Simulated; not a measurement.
# What PBE and CCSD(T) cost for Si2F

Si2F has 3 atoms, and is taken here with a charge of +1 and with spin multiplicity 5, which need not be its ground state. A run at the CCSD(T)/def2-QZVPP level (197 basis functions) needed 41 s, on 4 threads of an Arm Neoverse V1. Every run below took under five minutes.

Neighbour distances: Si–Si 2.33 Å, Si–F 1.61 Å. Single points, run with an electronic-structure code. Settings: unrestricted.

| Method | Basis | Energy (hartree) | Correlation energy (hartree) | Wall time | Hardware | Notes |
| --- | --- | --- | --- | --- | --- | --- |
| PBE | cc-pVDZ (50 functions) | −677.98622 | – | 3.0 s | 1 thread, AMD EPYC |  |
| revPBE | cc-pVDZ (50 functions) | −678.22719 | – | 3.0 s | 1 thread, AMD EPYC |  |
| B97M-V | cc-pVDZ (50 functions) | −678.18814 | – | 11 s | 1 thread, AMD EPYC |  |
| r²SCAN | cc-pVDZ (50 functions) | −678.28277 | – | 8.0 s | 1 thread, AMD EPYC |  |
| HF | cc-pVDZ (50 functions) | −676.91931 | – | 2.6 s | 1 thread, AMD EPYC |  |
| B3LYP | cc-pVDZ (50 functions) | −678.39451 | – | 2.6 s | 1 thread, AMD EPYC |  |
| PBE0 | cc-pVDZ (50 functions) | −678.03222 | – | 2.4 s | 1 thread, AMD EPYC |  |
| ωB97M-V | cc-pVDZ (50 functions) | −678.30108 | – | 10 s | 1 thread, AMD EPYC |  |
| B2PLYP | cc-pVDZ (50 functions) | −678.04804 | – | 6.0 s | 1 thread, AMD EPYC | 11 frozen orbitals |
| MP2 | 6-31G* (53 functions) | −677.14932 | −0.26046 | 3.8 s | 1 thread, AMD EPYC | 11 frozen orbitals |
| RPA@PBE | cc-pVDZ (50 functions) | −677.37038 | −0.49173 | 4.8 s | 1 thread, AMD EPYC | 11 frozen orbitals |
| CCSD(T) | cc-pVDZ (50 functions) | −677.23469 | −0.31538 | 11 s | 1 thread, AMD EPYC | 11 frozen orbitals |
| CCSD(T) | def2-TZVPP (115 functions) | −677.39020 | −0.40386 | 22 s | 1 × NVIDIA H100 + 2 threads, AMD EPYC 7R13 (Zen 3) | 11 frozen orbitals |
| CCSD(T) | def2-QZVPP (197 functions) | −677.44432 | −0.43607 | 41 s | 4 threads, Arm Neoverse V1 | 11 frozen orbitals |
| CCSDT(Q) | cc-pVDZ (50 functions) | −677.23758 | −0.31827 | 86 s | 1 thread, AMD EPYC | 11 frozen orbitals |

No ratio to PBE/cc-pVDZ is drawn for the higher levels, because of different hardware or settings or searches for a lower state. CCSDT(Q)/cc-pVDZ lies 2.89 millihartree below CCSD(T)/cc-pVDZ. A busy host probably lengthened the run of CCSD(T)/def2-TZVPP.

The CCSD(T)/def2-QZVPP run was launched with `dft run in.yaml --threads 4 --pin off --events-out ev --progress --plain --max-ram 9574MiB`.

Each time is the wall time of a single run on a host shared with other jobs, which makes it rough. Other jobs may have used the GPU too. The program was a development build of December 2026, and later builds may differ in speed. Unless noted, its times include a search for a lower state from other starts. Results belong to these settings; their convergence is not shown here.
